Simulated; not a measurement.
# How long does r²SCAN take for InAlSbHO?

InAlSbHO has 5 atoms, and is taken here as neutral and with spin multiplicity 1. A run at the r²SCAN-D4/def2-SVP level (89 basis functions) took 4.8 s, on 1 thread of an Arm Neoverse V1.

Neighbour distances include: Al–Sb 3.13 Å, In–Al 2.85 Å, Sb–O 2.14 Å, In–O 2.24 Å. Single points, computed with an electronic-structure code. Each run used 1 thread of an Arm Neoverse V1.

| Method | Basis | Energy (hartree) | Wall time | Notes |
| --- | --- | --- | --- | --- |
| r²SCAN-D4 | def2-SVP (89 functions) | −748.60203 | 4.8 s | no search from other starts; core potential |
| HF | STO-3G (69 functions) | −12247.56270 | 4.5 s |  |

No ratio is drawn from the two times, since the runs differ in settings.

The r²SCAN-D4/def2-SVP run was launched with `dft run input.yaml --threads 1 --pin off --max-ram 2610MiB --events-out events.jsonl --progress --plain --runs-dir runs`.

Times are wall-clock times, each measured once on a host shared with other jobs, which makes it rough. The program was a development build of December 2026, and later builds may differ in speed. Unless noted, its times include a search for a lower state from other starts. Results belong to these settings; their convergence is not shown here.
